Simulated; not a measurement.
# C2H10BNSi: results and run times by method

C2H10BNSi (SMILES CN(C)B[SiH3]) has 15 atoms, and is taken here as neutral and with spin multiplicity 1. A run at the CCSD(T)/def2-TZVPP level (306 basis functions) took 5.9 min, on 4 threads of an Intel Xeon Platinum 8581C (Emerald Rapids).

Neighbour distances include: B–Si 2.02 Å, C–N 1.45 Å, B–N 1.39 Å, Si–H 1.49 Å. Single points, computed with an electronic-structure code. Each one ran with 4 threads of an Intel Xeon Platinum 8581C (Emerald Rapids).

| Method | Basis | Energy (hartree) | Correlation energy (hartree) | HOMO–LUMO gap (eV) | Dipole (D) | Wall time | Notes |
| --- | --- | --- | --- | --- | --- | --- | --- |
| PBE-D4 | def2-TZVPP (306 functions) | −451.02966 | – | 5.02 | 2.93 | 2.3 s | also forces |
| r²SCAN-D4 | def2-TZVPP (306 functions) | −451.27550 | – | 5.45 | 2.88 | 3.4 s | also forces |
| PBE0-D4 | def2-TZVPP (306 functions) | −451.08662 | – | 7.12 | – | 2.5 s |  |
| ωB97M-V | def2-TZVPP (306 functions) | −451.28462 | – | 11.22 | 2.81 | 8.5 s | also forces |
| ωB97X-V | def2-TZVPP (306 functions) | −451.31403 | – | 11.56 | – | 6.0 s |  |
| B2PLYP | def2-TZVPP (306 functions) | −451.12940 | – | – | – | 4.8 s | 9 frozen orbitals |
| MP2 | def2-QZVPP (598 functions) | −450.57222 | −0.85099 | – | – | 25 s | 9 frozen orbitals |
| CCSD(T) | def2-TZVPP (306 functions) | −450.60112 | −0.89662 | – | – | 5.9 min | 9 frozen orbitals |

At the same numerical settings on the same kind of machine, r²SCAN-D4/def2-TZVPP took about 1.5 times as long as PBE-D4/def2-TZVPP, and ωB97M-V/def2-TZVPP about 3.7 times. No ratio to PBE-D4/def2-TZVPP is drawn for the other higher levels, since the runs differ in settings.

The CCSD(T)/def2-TZVPP run was launched with `dft run in.yaml --threads 4 --pin off --events-out ev --progress --plain --max-ram 10444MiB`.

Times are wall-clock times, each measured once on a shared host, where other jobs can slow it. The times of the program are those of a development build of December 2026. Unless noted, its times include a search for a lower state from other starts. The results hold for the settings shown, and need not be converged.
